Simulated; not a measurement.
# The cost of calculations on CHF3Si2

CHF3Si2 has 7 atoms, and is taken here with a charge of +1 and with spin multiplicity 2. A run at the MP2/def2-TZVPP level (222 basis functions) needed 65 s, on 2 threads of an Intel Xeon Platinum 8259CL (Cascade Lake).

Neighbour distances: Si–F 1.57 to 2.01 Å, Si–C 1.84 to 1.89 Å, C–H 1.10 Å. Single points, computed with an electronic-structure code. Settings: unrestricted. Each run used 2 threads of an Intel Xeon Platinum 8259CL (Cascade Lake).

| Method | Basis | Energy (hartree) | Correlation energy (hartree) | Wall time | Notes |
| --- | --- | --- | --- | --- | --- |
| PBE0 | def2-TZVPD (252 functions) | −916.62931 | – | 29 s | also forces |
| MP2 | def2-TZVPP (222 functions) | −915.72382 | −1.05901 | 65 s | 14 frozen orbitals |
| CCSD(T) | def2-SVP (97 functions) | −914.87392 | −0.86138 | 41 s | 14 frozen orbitals |

No ratio to PBE0/def2-TZVPD is drawn for MP2/def2-TZVPP or CCSD(T)/def2-SVP, since the runs differ in settings.

The MP2/def2-TZVPP run was launched with `dft run input.yaml --threads 2 --pin off --max-ram 4350MiB --events-out events.jsonl --progress --plain --runs-dir runs`.

Times are wall-clock times, each measured once on a host shared with other jobs, which makes it rough. The times of the program are those of a development build of December 2026. Unless noted, its times include a search for a lower state from other starts. Results belong to these settings; their convergence is not shown here.
